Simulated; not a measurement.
# What PBE and HSE06 cost for Ga4Sb3As

The system is a crystal of composition Ga4Sb3As. A run at the HSE06 level (8 atoms, 4×4×4 k mesh) finished in 5.2 min, on 4 threads of an Intel Xeon Platinum 8488C (Sapphire Rapids). Every run below took under ten minutes.

Cell: 8 atoms, space group R3m, edges of 14.106 Å, angles of 17.4°, 27.33 Å³ per atom. Single points with forces, stress and bands on a path, run with an electronic-structure code. Settings: no spin polarisation. Each one ran with 4 threads of an Intel Xeon Platinum 8488C (Sapphire Rapids).

| Method | Basis | k mesh | Gap (eV) | Pressure (GPa) | Largest force (eV/Å) | Wall time | Notes |
| --- | --- | --- | --- | --- | --- | --- | --- |
| PBE | PAW, 420 eV | 8×8×8 | none | 2.1 | 0.095 | 22 s |  |
| r²SCAN | PAW, 500 eV | 8×8×8 | none | 0.0 | 0.021 | 33 s |  |
| HSE06 | PAW, 420 eV | 4×4×4 | 0.08 | 0.4 | 0.037 | 5.2 min | also fields on a grid |

No ratio to PBE is drawn for r²SCAN or HSE06, since the runs differ in settings.

Starting cell: 8 atoms, space group R3m, edges of 14.289 Å, angles of 17.4°, 28.44 Å³ per atom. Relaxation of cell and atoms, computed with an electronic-structure code. Further output: fields on a grid. Settings: plane waves to 500 eV with PAW; a 6×6×6 k mesh; no spin polarisation. r²SCAN took 92 s on 4 threads of an Intel Xeon Platinum 8488C (Sapphire Rapids). Result: relaxed volume 27.33 Å³/atom, no gap.

The HSE06 run was launched with `dft run input.yaml --threads 4 --pin off --max-ram 6451MiB --backend cpu --events-out ev --progress --plain --runs-dir out`.

Times are wall-clock times, each measured once on a shared host, where other jobs can slow it. The times of the program are those of a development build of December 2026. Gaps are read on the k mesh, which can miss the band edges. Results belong to these settings; their convergence is not shown here.
